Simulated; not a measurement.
# Timings for Sn2Se2: PBE, CCSD(T) and more

Sn2Se2 has 4 atoms, and is taken here with a charge of +1 and with spin multiplicity 2. A run at the CCSD(T)/def2-SVP level (116 basis functions) needed 59 s, on 4 threads of an Arm Neoverse V1, building on an earlier run.

Neighbour distances: Sn–Sn 3.41 Å, Sn–Se 2.63 Å. Single points, computed with an electronic-structure code. Settings: unrestricted; no search from other starts; core potential. Each run used 4 threads of an Arm Neoverse V1.

| Method | Basis | Energy (hartree) | Correlation energy (hartree) | Wall time | Notes |
| --- | --- | --- | --- | --- | --- |
| PBE-D4 | def2-TZVP (196 functions) | −5230.89794 | – | 13 s | started from an earlier run |
| r²SCAN-D4 | def2-TZVP (196 functions) | −5231.73777 | – | 18 s | started from an earlier run |
| PBE0-D4 | def2-TZVP (196 functions) | −5231.04936 | – | 17 s |  |
| CCSD(T) | def2-SVP (116 functions) | −5226.34357 | −0.66709 | 59 s | 26 frozen orbitals; started from an earlier run |

No ratio to PBE-D4/def2-TZVP is drawn for r²SCAN-D4/def2-TZVP, PBE0-D4/def2-TZVP or CCSD(T)/def2-SVP, because of different settings or a start from an earlier run.

The CCSD(T)/def2-SVP run was launched with `dft run in.yaml --threads 4 --pin off --events-out ev --progress --plain --max-ram 4787MiB`.

Each time is the wall time of a single run on a host shared with other jobs, which makes it rough. The times of the program are those of a development build of December 2026. The results hold for the settings shown, and need not be converged.
